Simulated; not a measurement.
# Timings for ReSe3: PBE and r²SCAN

The system is a crystal of composition ReSe3. A run at the r²SCAN level (8 atoms, 8×8×4 k mesh) needed 30 s, on 1 thread of an Intel Xeon 6975P-C (Granite Rapids). Every run below took under five minutes.

Starting cell: 8 atoms, space group P4/nmm, edges of 4.205, 4.205 and 10.118 Å, angles of 90°, 22.37 Å³ per atom. Relaxation of cell and atoms, run with an electronic-structure code. Settings: plane waves to 420 eV with PAW; an 8×8×4 k mesh; no spin polarisation. PBE took 1.7 min on 1 thread of an Intel Xeon 6975P-C (Granite Rapids). Result: relaxed volume 23.23 Å³/atom, no gap.

Another cell: 8 atoms, space group P4/nmm, edges of 4.197, 4.197 and 10.553 Å, angles of 90°, 23.23 Å³ per atom. Single point with forces and stress, computed with an electronic-structure code. Settings: plane waves to 500 eV with PAW; an 8×8×4 k mesh; no spin polarisation. r²SCAN took 30 s on 1 thread of an Intel Xeon 6975P-C (Granite Rapids). Result: no gap, pressure −1.6 GPa, largest force 0.072 eV/Å.

The r²SCAN run was launched with `dft run input.yaml --threads 1 --pin off --max-ram 2560MiB --backend cpu --events-out ev --progress --plain --runs-dir out`.

Times are wall-clock times, each measured once on a host shared with other jobs, which makes it rough. The program was a development build of December 2026, and later builds may differ in speed. The results hold for the settings shown, and need not be converged.
